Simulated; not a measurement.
# How long does CCSD(T) take for C2H3BrO?

C2H3BrO (SMILES BrC1CO1) has 7 atoms, and is taken here as neutral and with spin multiplicity 1. A run at the CCSD(T)/def2-TZVPP level (183 basis functions) took 96 s, on 2 threads of an Arm Neoverse V1.

Neighbour distances: C–Br 1.92 Å, C–O 1.38 to 1.43 Å, C–C 1.45 Å, C–H 1.08 to 1.09 Å. Single points, computed with an electronic-structure code. Hardware for each run: 2 threads of an Arm Neoverse V1.

| Method | Basis | Energy (hartree) | Correlation energy (hartree) | HOMO–LUMO gap (eV) | Dipole (D) | Wall time | Notes |
| --- | --- | --- | --- | --- | --- | --- | --- |
| LDA | def2-TZVPP (183 functions) | −2722.59727 | – | 5.59 | – | 1.2 s |  |
| BLYP-D4 | def2-TZVPP (183 functions) | −2727.39903 | – | 5.59 | – | 2.0 s |  |
| B97M-V | def2-TZVPP (183 functions) | −2726.92616 | – | 6.36 | – | 12 s |  |
| r²SCAN-D4 | def2-TZVPP (183 functions) | −2727.31282 | – | 6.21 | 2.19 | 6.0 s | also forces |
| BHLYP-D4 | def2-TZVPP (183 functions) | −2727.31389 | – | 10.24 | – | 3.2 s |  |
| HSE06-D4 | def2-TZVPP (183 functions) | −2726.93998 | – | 7.23 | – | 3.7 s |  |
| PBE0-D4 | def2-TZVPP (183 functions) | −2726.94351 | – | 8.01 | – | 3.1 s |  |
| B2PLYP | def2-TZVPP (183 functions) | −2726.90568 | – | – | – | 5.5 s | 12 frozen orbitals |
| MP2 | def2-QZVPP (350 functions) | −2726.02093 | −1.19864 | – | – | 20 s | 12 frozen orbitals |
| RPA@PBE | def2-TZVPP (183 functions) | −2726.01251 | −1.29526 | – | – | 4.8 s | 12 frozen orbitals |
| CCSD(T) | def2-TZVPP (183 functions) | −2725.65873 | −0.89281 | – | – | 96 s | 12 frozen orbitals |

With matching settings and hardware, B2PLYP/def2-TZVPP took about 4.4 times as long as LDA/def2-TZVPP, RPA@PBE/def2-TZVPP about 3.8 times and CCSD(T)/def2-TZVPP about 76 times. No ratio to LDA/def2-TZVPP is drawn for r²SCAN-D4/def2-TZVPP or MP2/def2-QZVPP, since the runs differ in settings.

The CCSD(T)/def2-TZVPP run was launched with `dft run in.yaml --threads 2 --pin off --events-out ev --progress --plain --max-ram 4352MiB`.

Each time is the wall time of a single run on a host shared with other jobs, which makes it rough. The program was a development build of December 2026, and later builds may differ in speed. Unless noted, its times include a search for a lower state from other starts. Results belong to these settings; their convergence is not shown here.
